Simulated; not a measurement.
# Timings for C26H8F6S8: PBE, PBE0 and more

C26H8F6S8 (SMILES FC(F)(F)c1cc2sc(-c3cc4sc(-c5cc6sc(-c7cc8sc(C(F)(F)F)cc8s7)cc6s5)cc4s3)cc2s1) has 48 atoms, and is taken here as neutral and with spin multiplicity 3, which need not be its ground state. A run at the PBE0-D4/def2-SVP level (632 basis functions) took 13 s, on one NVIDIA H100 GPU and 2 threads of an AMD EPYC 7R13 (Zen 3). Every run below took under a minute.

Neighbour distances: C–S 1.74 to 1.77 Å, C–F 1.35 to 1.36 Å, C–C 1.38 to 1.50 Å, C–H 1.10 Å. Single points, run with an electronic-structure code. Settings: unrestricted; density fitting. Each run used one NVIDIA H100 GPU and 2 threads of an AMD EPYC 7R13 (Zen 3).
- PBE-D4 (def2-SVP, 632 functions; no search from other starts; started from an earlier run): 8.0 s; energy −4774.98155 hartree
- PBE0-D4 (def2-SVP, 632 functions; no search from other starts): 13 s; energy −4775.24399 hartree
- ωB97X-V (6-31G, 408 functions): 33 s; energy −4778.31061 hartree

No ratio to PBE-D4/def2-SVP is drawn for PBE0-D4/def2-SVP or ωB97X-V/6-31G, since the runs differ in settings. ⟨S²⟩ of the unrestricted determinant reaches 2.16, against 2.00 for a pure spin state.

The PBE0-D4/def2-SVP run was launched with `dft run in.yaml --threads 2 --pin off --events-out ev --progress --plain --max-ram 20480MiB --backend cuda --devices 0, --max-vram 18GiB`.

Each time is the wall time of a single run on a host shared with other jobs, which makes it rough. Other jobs may have used the GPU too. The program was a development build of December 2026, and later builds may differ in speed. Unless noted, its times include a search for a lower state from other starts. Results belong to these settings; their convergence is not shown here.
